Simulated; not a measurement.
# Timings for Sr3Zr4O11: PBEsol and HSE06

The system is a slab of composition Sr3Zr4O11. A run at the HSE06 level (18 atoms, 6×6×1 k mesh) took 3.6 min, on 4 threads of an Intel Xeon Platinum 8124M (Skylake/Cascade Lake). Every run below took under five minutes.

Cell: 18 atoms, edges of 4.130, 4.130 and 26.390 Å, angles of 90°. Single points with fields on a grid, computed with an electronic-structure code. Settings: plane waves to 420 eV with PAW (an earlier set); no spin polarisation. Each run used 4 threads of an Intel Xeon Platinum 8124M (Skylake/Cascade Lake).

| Method | k mesh | Gap (eV) | Wall time | Notes |
| --- | --- | --- | --- | --- |
| PBEsol | 10×10×1 | 3.06 | 35 s | also forces |
| HSE06 | 6×6×1 | 4.38 | 3.6 min |  |

No ratio is drawn from the two times, since the runs differ in settings.

The HSE06 run was launched with `dft run input.yaml --threads 4 --pin off --max-ram 10240MiB --backend cpu --events-out ev --progress --plain --runs-dir out`.

Each time is the wall time of a single run on a host shared with other jobs, which makes it rough. The times of the program are those of a development build of December 2026. Gaps lie between the cell's highest filled and lowest empty level on the k mesh. The results hold for the settings shown, and need not be converged.
